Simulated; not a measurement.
# How long does CCSD(T) take for CH2F2MgO?

CH2F2MgO (SMILES FC=[O+][MgH-][F]) has 7 atoms, and is taken here as neutral and with spin multiplicity 1. A run at the CCSD(T)/def2-SVP level (84 basis functions) needed 11 s, on 1 thread of an Intel Xeon Platinum 8375C (Ice Lake). Every run below took under a minute.

Neighbour distances include: Mg–F 1.80 Å, Mg–O 2.16 Å, C–F 1.31 Å, C–O 1.20 Å. Single points, computed with an electronic-structure code. Each run used 1 thread of an Intel Xeon Platinum 8375C (Ice Lake).
- MP2 (def2-TZVPP, 184 functions; 5 frozen orbitals): 4.5 s; energy −513.68889 hartree, correlation energy −1.09742 hartree
- CCSD(T) (def2-SVP, 84 functions; 5 frozen orbitals): 11 s; energy −512.89814 hartree, correlation energy −0.76379 hartree

No ratio is drawn from the two times, since the runs differ in settings.

The CCSD(T)/def2-SVP run was launched with `dft run input.yaml --threads 1 --pin off --max-ram 2610MiB --events-out events.jsonl --progress --plain --runs-dir runs`.

Times are wall-clock times, each measured once on a host shared with other jobs, which makes it rough. The times of the program are those of a development build of December 2026. Unless noted, its times include a search for a lower state from other starts. The results hold for the settings shown, and need not be converged.
